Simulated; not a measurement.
# C4H9NOS: results and run times by method

C4H9NOS (SMILES NC1COC(S)C1) has 16 atoms, and is taken here as neutral and with spin multiplicity 1. A run at the CCSD(T)/def2-SVP level (147 basis functions) took 94 s, on 2 threads of an Intel Xeon at 2.5 GHz (Skylake/Cascade Lake). Every run below took under five minutes.

Neighbour distances include: C–S 1.88 Å, C–O 1.39 to 1.43 Å, C–N 1.46 Å, C–C 1.53 to 1.56 Å. Single points, computed with an electronic-structure code. Each run used 2 threads of an Intel Xeon at 2.5 GHz (Skylake/Cascade Lake).

| Method | Basis | Energy (hartree) | Correlation energy (hartree) | Wall time | Notes |
| --- | --- | --- | --- | --- | --- |
| MP2 | def2-TZVPP (354 functions) | −684.96047 | −1.30467 | 38 s | 11 frozen orbitals |
| CCSD(T) | def2-SVP (147 functions) | −684.33719 | −1.14603 | 94 s | 11 frozen orbitals |

No cost ratio is given, since the runs differ in settings.

Another geometry was used too. Neighbour distances include: C–S 1.88 Å, C–O 1.38 to 1.42 Å, C–N 1.45 Å, C–C 1.52 to 1.56 Å. Single point, run with an electronic-structure code. Settings: def2-SVP (147 functions); no search from other starts. r²SCAN-D4 took 6.3 s on 2 threads of an Intel Xeon at 2.5 GHz (Skylake/Cascade Lake). Result: energy −685.46223 hartree, HOMO–LUMO gap 5.53 eV.

The CCSD(T)/def2-SVP run was launched with `dft run input.yaml --threads 2 --pin off --max-ram 5220MiB --events-out events.jsonl --progress --plain --runs-dir runs`.

Times are wall-clock times, each measured once on a host shared with other jobs, which makes it rough. The times of the program are those of a development build of December 2026. Unless noted, its times include a search for a lower state from other starts. The results hold for the settings shown, and need not be converged.
